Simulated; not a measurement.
# How long does CCSD(T) take for C5H8N2?

C5H8N2 has 15 atoms, and is taken here with a charge of +1 and with spin multiplicity 2. A run at the CCSD(T)/def2-TZVPP level (329 basis functions) finished in 81 s, on one NVIDIA H100 GPU and 2 threads of an AMD EPYC 7R13 (Zen 3). Every run below took under five minutes.

Neighbour distances: C–N 1.31 to 1.37 Å, C–C 1.36 to 1.53 Å, N–H 1.00 Å, C–H 1.08 to 1.10 Å. Single points, computed with an electronic-structure code. Settings: unrestricted. Each one ran with one NVIDIA H100 GPU and 2 threads of an AMD EPYC 7R13 (Zen 3).

| Method | Basis | Energy (hartree) | Correlation energy (hartree) | Wall time | Notes |
| --- | --- | --- | --- | --- | --- |
| PBE-D4 | def2-TZVPP (329 functions) | −304.28742 | – | 21 s |  |
| r²SCAN-D4 | def2-TZVPP (329 functions) | −304.49087 | – | 15 s |  |
| B3LYP-D4 | def2-TZVPP (329 functions) | −304.68379 | – | 17 s |  |
| PBE0-D4 | def2-TZVPP (329 functions) | −304.31233 | – | 21 s |  |
| ωB97M-V | def2-TZVPP (329 functions) | −304.53490 | – | 22 s |  |
| B2PLYP | def2-TZVPP (329 functions) | −304.39703 | – | 18 s | 7 frozen orbitals |
| MP2 | def2-QZVPP (639 functions) | −304.00138 | −1.23861 | 21 s | 7 frozen orbitals |
| CCSD(T) | def2-TZVPP (329 functions) | −304.01317 | −1.26375 | 81 s | 7 frozen orbitals |

No ratio to PBE-D4/def2-TZVPP is drawn for the higher levels, because of different settings or searches for a lower state. A busy host probably lengthened several of these runs.

The CCSD(T)/def2-TZVPP run was launched with `dft run in.yaml --threads 2 --pin off --events-out ev --progress --plain --max-ram 32768MiB --backend cuda --devices 0, --max-vram 18GiB`.

Each time is the wall time of a single run on a shared host, where other jobs can slow it. Other jobs may have used the GPU too. The program was a development build of December 2026, and later builds may differ in speed. Unless noted, its times include a search for a lower state from other starts. Results belong to these settings; their convergence is not shown here.
